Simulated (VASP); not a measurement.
# The cost of calculations on K3Zn2As4

The system is a periodic cell of composition K3Zn2As4. A run at the r²SCAN level (9 atoms, 4×3×3 shifted k mesh) needed 7.7 min in VASP, with 1 MPI rank on an Intel Xeon 6975P-C (Granite Rapids). Every run below took under ten minutes.

Cell: 9 atoms, space group P1, edges of 4.531, 8.794 and 7.311 Å, angles of 68°, 89.5° and 104.4°, 28.88 Å³ per atom. Single points with forces and stress, run with VASP 6.6.1. Settings: plane waves to 520 eV with PAW (As, K_sv, Zn); a 4×3×3 shifted k mesh; no spin polarisation. Each run used 1 MPI rank on an Intel Xeon 6975P-C (Granite Rapids).

| Method | Gap (eV) | Pressure (GPa) | Largest force (eV/Å) | Wall time | Notes |
| --- | --- | --- | --- | --- | --- |
| revPBE | none | 0.2 | 1.127 | 3.9 min |  |
| r²SCAN | none | −2.2 | 1.349 | 7.7 min | symmetry off |

No cost ratio is given, since the runs differ in settings. The forces show that the atoms are well away from equilibrium. The time of r²SCAN includes a first step with PBE, which took 2.2 min. A busy host probably lengthened the run of revPBE.

Each step of the r²SCAN run was launched with `mpirun -np 1 vasp_std > vasp.out`.

Each time is the wall time of a single run on a shared host, where other jobs can slow it. Results belong to these settings; their convergence is not shown here.
